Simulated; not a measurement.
# How long does r²SCAN take for B4BiP3?

The system is a crystal of composition B4BiP3. A run at the r²SCAN level (8 atoms, 8×8×8 k mesh) took 25 s, on 2 threads of an Arm Neoverse V1. Every run below took under a minute.

Cell: 8 atoms, space group I-42m, edges of 5.811 Å, angles of 131.7°, 131.7° and 70.8°, 13.41 Å³ per atom. Single points with forces, stress and bands on a path, computed with an electronic-structure code. Settings: an 8×8×8 k mesh; no spin polarisation. Hardware for each run: 2 threads of an Arm Neoverse V1.
- PBE (plane waves to 420 eV with PAW): 13 s; gap 0.54 eV, pressure 1.3 GPa, largest force 0.095 eV/Å
- r²SCAN (plane waves to 500 eV with PAW): 25 s; gap 0.69 eV, pressure 0.0 GPa, largest force 0.004 eV/Å

No cost ratio is given, since the runs differ in settings.

The r²SCAN run was launched with `dft run input.yaml --threads 2 --pin off --max-ram 3686MiB --backend cpu --events-out ev --progress --plain --runs-dir out`.

Each time is the wall time of a single run on a host shared with other jobs, which makes it rough. The program was a development build of December 2026, and later builds may differ in speed. Gaps are read on the k mesh, which can miss the band edges. Results belong to these settings; their convergence is not shown here.
